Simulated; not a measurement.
What HF and r²SCAN cost for ZnAlNH

ZnAlNH (SMILES [NH]1[Al][Zn]1) has 4 atoms, and is taken here as neutral and with spin multiplicity 2. A run at the r²SCAN-D4/def2-SVP level (68 basis functions) finished in 5.7 s, on 1 thread of an Intel Xeon Platinum 8259CL (Cascade Lake). Every run below took under a minute.

Neighbour distances: Zn–Al 2.57 Å, Zn–N 2.16 Å, Al–N 1.72 Å, N–H 1.02 Å. Single points, computed with an electronic-structure code. Settings: unrestricted. Each run used 1 thread of an Intel Xeon Platinum 8259CL (Cascade Lake).

Method     Basis                    Energy (hartree)  Wall time  Notes
r²SCAN-D4  def2-SVP (68 functions)  −2076.68979       5.7 s      no search from other starts
HF         STO-3G (33 functions)    −2050.75011       10 s

No ratio is drawn from the two times, since the runs differ in settings. ⟨S²⟩ of the unrestricted determinant reaches 2.60, against 0.75 for a pure spin state.

The r²SCAN-D4/def2-SVP run was launched with:
    dft run input.yaml --threads 1 --pin off --max-ram 2610MiB --events-out events.jsonl --progress --plain --runs-dir runs

Each time is the wall time of a single run on a shared host, where other jobs can slow it. The program was a development build of December 2026, and later builds may differ in speed. Unless noted, its times include a search for a lower state from other starts. The results hold for the settings shown, and need not be converged.
